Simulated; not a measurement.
HgF2: results and run times by method

The system is a crystal of composition HgF2. A run at the HSE06 level (6 atoms, 4×4×4 k mesh) finished in 15 min, on 1 thread of an Intel Xeon Platinum 8488C (Sapphire Rapids).

Cell: 6 atoms, space group Pnnm, edges of 3.981, 5.660 and 4.553 Å, angles of 90°, 17.10 Å³ per atom. Single points, computed with an electronic-structure code. Settings: plane waves to 420 eV with PAW; no spin polarisation. Hardware for each run: 1 thread of an Intel Xeon Platinum 8488C (Sapphire Rapids).

Method  k mesh  Gap (eV)  Pressure (GPa)  Largest force (eV/Å)  Wall time  Notes
PBE     8×6×6   2.01      –               –                     15 s       started from an earlier run; also analysis of states
PBEsol  8×6×6   1.94      −3.9            0.260                 1.8 min    also forces, stress, bands on a path, DOS, Bader charges, populations and fields on a grid
HSE06   4×4×4   3.66      −2.6            0.261                 15 min     also forces, stress, bands on a path, DOS, populations and fields on a grid

No ratio to PBE is drawn for HSE06, since the runs differ in settings.

The HSE06 run was launched with:
    dft run input.yaml --threads 1 --pin off --max-ram 2560MiB --backend cpu --events-out ev --progress --plain --runs-dir out

Each time is the wall time of a single run on a shared host, where other jobs can slow it. The program was a development build of December 2026, and later builds may differ in speed. Gaps are read on the k mesh, which can miss the band edges. The results hold for the settings shown, and need not be converged.
